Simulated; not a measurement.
# AlSiPH3: results and run times by method

AlSiPH3 (SMILES [SiH2+][Al+][PH-]) has 6 atoms, and is taken here with a charge of +1 and with spin multiplicity 1. A run at the r²SCAN-D4/def2-SVP level (69 basis functions) finished in 0.58 s, on 2 threads of an Intel Xeon 6975P-C (Granite Rapids). Every run below took under ten seconds.

Neighbour distances: Al–P 2.22 Å, Al–Si 2.46 Å, P–H 1.44 Å, Si–H 1.48 to 1.51 Å. Single points, computed with an electronic-structure code. Each run used 2 threads of an Intel Xeon 6975P-C (Granite Rapids).

| Method | Basis | Energy (hartree) | HOMO–LUMO gap (eV) | Wall time | Notes |
| --- | --- | --- | --- | --- | --- |
| r²SCAN-D4 | def2-SVP (69 functions) | −874.35493 | 0.79 | 0.58 s | no search from other starts |
| HF | STO-3G (30 functions) | −862.96968 | – | 0.10 s |  |

No cost ratio is given, since the runs differ in settings.

The r²SCAN-D4/def2-SVP run was launched with `dft run input.yaml --threads 2 --pin off --max-ram 4350MiB --events-out events.jsonl --progress --plain --runs-dir runs`.

Times are wall-clock times, each measured once on a host shared with other jobs, which makes it rough. The program was a development build of December 2026, and later builds may differ in speed. Unless noted, its times include a search for a lower state from other starts. Results belong to these settings; their convergence is not shown here.
